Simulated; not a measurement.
CH3LiO2 at 2 levels of theory: results, times and hardware

CH3LiO2 has 7 atoms, and is taken here as neutral and with spin multiplicity 1. A run at the r²SCAN-D4/def2-SVP level (66 basis functions) took 1.4 s, on 1 thread of an Arm Neoverse V2. Every run below took under ten seconds.

Neighbour distances include: C–O 1.19 to 1.33 Å, Li–O 1.99 to 2.05 Å, Li–C 2.22 Å, O–H 0.96 Å. Single points, computed with an electronic-structure code. Hardware for each run: 1 thread of an Arm Neoverse V2.

Method     Basis                    Energy (hartree)  Wall time  Notes
r²SCAN-D4  def2-SVP (66 functions)  −197.58576        1.4 s      no search from other starts
HF         STO-3G (23 functions)    −194.15626        0.10 s

No ratio is drawn from the two times, since the runs differ in settings.

The r²SCAN-D4/def2-SVP run was launched with:
    dft run input.yaml --threads 1 --pin off --max-ram 2610MiB --events-out events.jsonl --progress --plain --runs-dir runs

Each time is the wall time of a single run on a shared host, where other jobs can slow it. The times of the program are those of a development build of December 2026. Unless noted, its times include a search for a lower state from other starts. Results belong to these settings; their convergence is not shown here.
